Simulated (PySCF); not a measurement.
# The cost of calculations on C3H8BFS

C3H8BFS (SMILES FC[S+]1[BH2-]CC1) has 14 atoms, and is taken here as neutral and with spin multiplicity 1. An NMR calculation at the B3LYP/pcSseg-1 level (149 basis functions) took 14 s in PySCF, on 1 thread of an Arm Neoverse V1.

Neighbour distances include: C–S 1.81 to 1.84 Å, B–S 2.15 Å, C–F 1.36 Å, C–C 1.52 Å. NMR calculations, computed with PySCF 2.14.0 (with in-house routines). Settings: pcSseg-1 (149 functions); density fitting. Each one ran with 1 thread of an Arm Neoverse V1.
- KT3: 21 s; mean C shielding 136.0 ppm, mean H shielding 27.69 ppm, HOMO–LUMO gap 5.82 eV
- PBE: 21 s; mean C shielding 133.0 ppm, mean H shielding 27.52 ppm, HOMO–LUMO gap 5.74 eV
- B3LYP: 14 s; mean C shielding 133.1 ppm, mean H shielding 27.82 ppm, HOMO–LUMO gap 7.62 eV
- B97-2: 13 s; mean C shielding 139.0 ppm, mean H shielding 27.83 ppm, HOMO–LUMO gap 7.79 eV
- PBE0: 14 s; mean C shielding 140.0 ppm, mean H shielding 27.70 ppm, HOMO–LUMO gap 8.06 eV

With matching settings and hardware, PBE0 took about 0.65 times as long as KT3. A ratio under one can come from fewer iterations or a quieter host.

Each time is the wall time of a single run on a shared host, where other jobs can slow it. The results hold for the settings shown, and need not be converged.
